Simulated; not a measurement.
# Li32AsF31: results and run times by method

The system is a supercell of composition Li32AsF31 with a charge of +1 per cell. A run at the HSE06 level (64 atoms, 1×1×1 shifted k mesh) took 13 s, on one NVIDIA GB200 GPU and 8 threads of an Arm Neoverse V2. Every run below took under a minute.

Cell: 64 atoms, edges of 8.015 Å, angles of 90°, 8.05 Å³ per atom. Single point with forces, populations and analysis of states, run with an electronic-structure code. Settings: plane waves to 420 eV with PAW; a 1×1×1 shifted k mesh; spin-polarised; symmetry off; total moment held. HSE06 took 13 s on one NVIDIA GB200 GPU and 8 threads of an Arm Neoverse V2. Result: gap 2.29 eV, largest force 0.139 eV/Å, net moment 1.00 μB.

Starting cell: 64 atoms, edges of 8.015 Å, angles of 90°, 8.05 Å³ per atom. Its atoms' positions may differ from those above. Relaxation of the atoms, computed with an electronic-structure code. Further output: populations. Settings: plane waves to 420 eV with PAW; a 1×1×1 shifted k mesh; spin-polarised; symmetry off. PBEsol took 38 s on 7 threads of an Arm Neoverse V2. Result: gap 1.73 eV, net moment 3.00 μB.

The HSE06 run was launched with `dft run in.yaml --threads 8 --pin off --max-ram 118750MiB --runs-dir r --events-out ev --progress --plain --backend cuda --devices 0, --max-vram 170GiB`.

Times are wall-clock times, each measured once on a host shared with other jobs, which makes it rough. Other jobs may have used the GPU too. The times of the program are those of a development build of December 2026. With spin, its times can include a search for a lower state. Gaps lie between the cell's highest filled and lowest empty level on the k mesh. The 1×1×1 mesh is coarse, and a denser one would cost more. Results belong to these settings; their convergence is not shown here.
